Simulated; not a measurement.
# C3H6FLi: results and run times by method

C3H6FLi has 11 atoms, and is taken here as neutral and with spin multiplicity 1. A run at the r²SCAN-D4/def2-SVP level (95 basis functions) needed 1.9 s, on 2 threads of an Arm Neoverse V1. Every run below took under ten seconds.

Neighbour distances: C–C 1.32 to 1.49 Å, Li–F 1.53 Å, Li–C 2.25 to 2.52 Å, C–H 1.08 to 1.09 Å. Single points, computed with an electronic-structure code. Each one ran with 2 threads of an Arm Neoverse V1.

| Method | Basis | Energy (hartree) | Wall time | Notes |
| --- | --- | --- | --- | --- |
| r²SCAN-D4 | def2-SVP (95 functions) | −225.03348 | 1.9 s | no search from other starts |
| HF | STO-3G (31 functions) | −221.06346 | 0.22 s |  |

No ratio is drawn from the two times, since the runs differ in settings.

The r²SCAN-D4/def2-SVP run was launched with `dft run input.yaml --threads 2 --pin off --max-ram 4350MiB --events-out events.jsonl --progress --plain --runs-dir runs`.

Each time is the wall time of a single run on a host shared with other jobs, which makes it rough. The times of the program are those of a development build of December 2026. Unless noted, its times include a search for a lower state from other starts. The results hold for the settings shown, and need not be converged.
